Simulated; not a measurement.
# How long does CCSD(T) take for InNH2?

InNH2 has 4 atoms, and is taken here as neutral and with spin multiplicity 1. A run at the CCSD(T)/def2-TZVPP level (109 basis functions) finished in 13 s, on 1 thread of an Arm Neoverse V1.

Neighbour distances: In–N 1.88 Å, In–H 1.68 Å, N–H 1.03 Å. Single points, run with an electronic-structure code. Settings: def2-TZVPP (109 functions); core potential. Each run used 1 thread of an Arm Neoverse V1.

| Method | Energy (hartree) | Correlation energy (hartree) | Wall time | Notes |
| --- | --- | --- | --- | --- |
| PBE | −245.98164 | – | 1.6 s |  |
| SVWN5 | −245.27784 | – | 0.95 s |  |
| r²SCAN | −246.07952 | – | 3.6 s |  |
| HF | −244.74793 | – | 0.77 s |  |
| B3LYP | −246.10941 | – | 2.0 s |  |
| PBE0-D4 | −245.97145 | – | 1.9 s |  |
| ωB97M-V | −245.95652 | – | 7.8 s |  |
| B2PLYP | −245.78575 | – | 5.7 s | 5 frozen orbitals |
| MP2 | −245.26945 | −0.52151 | 1.8 s | 5 frozen orbitals |
| RPA@PBE | −245.47506 | −0.76389 | 4.8 s | 5 frozen orbitals |
| CCSD(T) | −245.28513 | −0.53718 | 13 s | 5 frozen orbitals |

With matching settings and hardware, ωB97M-V took about 5.0 times as long as PBE, and MP2 about 1.2 times. No ratio to PBE is drawn for some of the others, because of different settings or searches for a lower state. MP2 gives 97 % of the correlation energy of CCSD(T).

The CCSD(T) run was launched with `dft run job.yaml --threads 1 --pin off --max-ram 3480MiB --events-out events.jsonl --progress --plain --runs-dir runs`.

Times are wall-clock times, each measured once on a shared host, where other jobs can slow it. The program was a development build of December 2026, and later builds may differ in speed. Unless noted, its times include a search for a lower state from other starts. Results belong to these settings; their convergence is not shown here.
